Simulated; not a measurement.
# C3H8MgSn at 2 levels of theory: results, times and hardware

C3H8MgSn has 13 atoms, and is taken here as neutral and with spin multiplicity 1. A run at the r²SCAN-D4/def2-SVP level (126 basis functions) took 7.2 s, on 2 threads of an Intel Xeon at 2.5 GHz (Skylake/Cascade Lake). Every run below took under ten seconds.

Neighbour distances include: Mg–Sn 2.71 Å, Sn–C 2.32 Å, Mg–C 2.25 to 2.48 Å, C–C 1.33 to 1.50 Å. Single points, computed with an electronic-structure code. Each run used 2 threads of an Intel Xeon at 2.5 GHz (Skylake/Cascade Lake).

| Method | Basis | Energy (hartree) | Wall time | Notes |
| --- | --- | --- | --- | --- |
| r²SCAN-D4 | def2-SVP (126 functions) | −533.25508 | 7.2 s | no search from other starts; core potential |
| HF | STO-3G (59 functions) | −6277.21633 | 2.5 s |  |

No cost ratio is given, since the runs differ in settings.

The r²SCAN-D4/def2-SVP run was launched with `dft run input.yaml --threads 2 --pin off --max-ram 4350MiB --events-out events.jsonl --progress --plain --runs-dir runs`.

Each time is the wall time of a single run on a host shared with other jobs, which makes it rough. The times of the program are those of a development build of December 2026. Unless noted, its times include a search for a lower state from other starts. The results hold for the settings shown, and need not be converged.
